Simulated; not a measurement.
# What PBE and CCSD(T) cost for H2SCl

H2SCl (SMILES S.[Cl-]) has 4 atoms, and is taken here with a charge of −1 and with spin multiplicity 1. A run at the CCSD(T)/def2-TZVPPD level (136 basis functions) took 4.0 s, on 2 threads of an Intel Xeon Platinum 8259CL (Cascade Lake). Every run below took under ten seconds.

Neighbour distances: S–H 1.34 to 1.44 Å. No bond of normal length joins Cl and H2S, which come within 1.92 Å. Single points, run with an electronic-structure code. Each one ran with 2 threads of an Intel Xeon Platinum 8259CL (Cascade Lake).

| Method | Basis | Energy (hartree) | Correlation energy (hartree) | HOMO–LUMO gap (eV) | Wall time | Notes |
| --- | --- | --- | --- | --- | --- | --- |
| PBE-D4 | def2-TZVPPD (136 functions) | −859.35071 | – | – | 0.95 s |  |
| revPBE-D4 | def2-TZVPPD (136 functions) | −859.56211 | – | – | 0.90 s |  |
| B97M-V | def2-TZVPPD (136 functions) | −859.48701 | – | – | 3.4 s |  |
| r²SCAN-D4 | def2-TZVPPD (136 functions) | −859.65073 | – | – | 1.6 s |  |
| HF | STO-3G (20 functions) | −848.81258 | – | – | 0.10 s |  |
| B3LYP-D4 | def2-TZVPPD (136 functions) | −859.75408 | – | – | 1.3 s |  |
| PBE0-D4 | def2-TZVPPD (136 functions) | −859.41779 | – | 5.76 | 1.2 s |  |
| ωB97M-V | def2-TZVPPD (136 functions) | −859.65422 | – | – | 3.5 s |  |
| B2PLYP | def2-TZVPPD (136 functions) | −859.45027 | – | – | 2.1 s | 10 frozen orbitals |
| MP2 | def2-QZVPPD (224 functions) | −858.74971 | −0.44519 | – | 4.0 s | 10 frozen orbitals |
| CCSD(T) | def2-TZVPPD (136 functions) | −858.74626 | −0.46456 | – | 4.0 s | 10 frozen orbitals |

At the same numerical settings on the same kind of machine, ωB97M-V/def2-TZVPPD took about as long as B97M-V/def2-TZVPPD, B2PLYP/def2-TZVPPD about 0.62 times as long and CCSD(T)/def2-TZVPPD about 1.2 times as long. A ratio under one can come from fewer iterations or a quieter host. No ratio to B97M-V/def2-TZVPPD is drawn for MP2/def2-QZVPPD, since the runs differ in settings.

The CCSD(T)/def2-TZVPPD run was launched with `dft run in.yaml --threads 2 --pin off --events-out ev --progress --plain --max-ram 5222MiB`.

Each time is the wall time of a single run on a shared host, where other jobs can slow it. The program was a development build of December 2026, and later builds may differ in speed. Unless noted, its times include a search for a lower state from other starts. The results hold for the settings shown, and need not be converged.
